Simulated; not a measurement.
# The cost of calculations on SiPH3Se

SiPH3Se (SMILES [PH2+]=[Si][SeH]) has 6 atoms, and is taken here with a charge of +1 and with spin multiplicity 2. A run at the r²SCAN-D4/def2-SVP level (83 basis functions) took 4.8 s, on 1 thread of an Arm Neoverse V1. Every run below took under ten seconds.

Neighbour distances: Si–Se 2.26 Å, Si–P 2.27 Å, Se–H 1.45 Å, P–H 1.40 Å. Single points, computed with an electronic-structure code. Settings: unrestricted. Each run used 1 thread of an Arm Neoverse V1.
- r²SCAN-D4 (def2-SVP, 83 functions; no search from other starts): 4.8 s; energy −3033.34487 hartree
- HF (STO-3G, 39 functions): 0.60 s; energy −2997.62565 hartree

No cost ratio is given, since the runs differ in settings.

The r²SCAN-D4/def2-SVP run was launched with `dft run input.yaml --threads 1 --pin off --max-ram 2610MiB --events-out events.jsonl --progress --plain --runs-dir runs`.

Times are wall-clock times, each measured once on a shared host, where other jobs can slow it. The program was a development build of December 2026, and later builds may differ in speed. Unless noted, its times include a search for a lower state from other starts. Results belong to these settings; their convergence is not shown here.
